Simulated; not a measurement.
# AlAs at 2 levels of theory: results, times and hardware

The system is a crystal of composition AlAs. A run at the r²SCAN level (8 atoms, 4×4×8 k mesh) finished in 16 s, on 4 threads of an Intel Xeon Platinum 8488C (Sapphire Rapids), building on an earlier run.

Cell: 8 atoms, space group P4_2/mnm, edges of 6.966, 6.966 and 4.065 Å, angles of 90°, 24.66 Å³ per atom. Single points, computed with an electronic-structure code. Settings: no spin polarisation. Each run used 4 threads of an Intel Xeon Platinum 8488C (Sapphire Rapids).

| Method | Basis | k mesh | Gap (eV) | Pressure (GPa) | Largest force (eV/Å) | Wall time | Notes |
| --- | --- | --- | --- | --- | --- | --- | --- |
| PBE | PAW, 420 eV | 4×4×4 | 1.38 | 0.1 | 0.016 | 3.8 s | also forces and stress |
| r²SCAN | PAW, 500 eV | 4×4×8 | 1.79 | – | – | 16 s | started from an earlier run; also bands on a path |

No cost ratio is given, since the runs differ in settings.

The r²SCAN run was launched with `dft run input.yaml --threads 4 --pin off --max-ram 8192MiB --backend cpu --events-out ev --progress --plain --runs-dir out`.

Times are wall-clock times, each measured once on a shared host, where other jobs can slow it. The times of the program are those of a development build of December 2026. Gaps are read on the k mesh, which can miss the band edges. Results belong to these settings; their convergence is not shown here.
